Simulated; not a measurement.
# Al48CN48: results and run times by method

The system is a supercell of composition Al48CN48. A run at the HSE06 level (97 atoms, 1×1×1 shifted k mesh) needed 95 s, on 8 threads of an Intel Xeon Platinum 8559C (Emerald Rapids), building on an earlier run. Every run below took under five minutes.

Cell: 97 atoms, edges of 10.842, 10.842 and 10.035 Å, angles of 90°, 90° and 120°, 10.53 Å³ per atom. Single points with forces, computed with an electronic-structure code. Settings: a 1×1×1 shifted k mesh; no spin polarisation. Each one ran with 8 threads of an Intel Xeon Platinum 8559C (Emerald Rapids).

| Method | Basis | Gap (eV) | Largest force (eV/Å) | Wall time | Notes |
| --- | --- | --- | --- | --- | --- |
| PBE | PAW (an earlier set), 420 eV | 0.45 | 0.019 | 4.2 s | started from an earlier run |
| r²SCAN | PAW (an earlier set), 500 eV | 0.72 | 0.331 | 14 s |  |
| HSE06 | PAW (an earlier set), 420 eV | 1.73 | 0.728 | 95 s | started from an earlier run; also populations and analysis of states |

No ratio to PBE is drawn for r²SCAN or HSE06, since the runs differ in settings. The gap is 1.28 eV wider with HSE06 than with PBE.

The HSE06 run was launched with `dft run input.yaml --threads 8 --pin off --max-ram 18841MiB --backend cpu --events-out ev --progress --plain --runs-dir out`.

Times are wall-clock times, each measured once on a host shared with other jobs, which makes it rough. The program was a development build of December 2026, and later builds may differ in speed. Gaps lie between the cell's highest filled and lowest empty level on the k mesh. The results hold for the settings shown, and need not be converged.
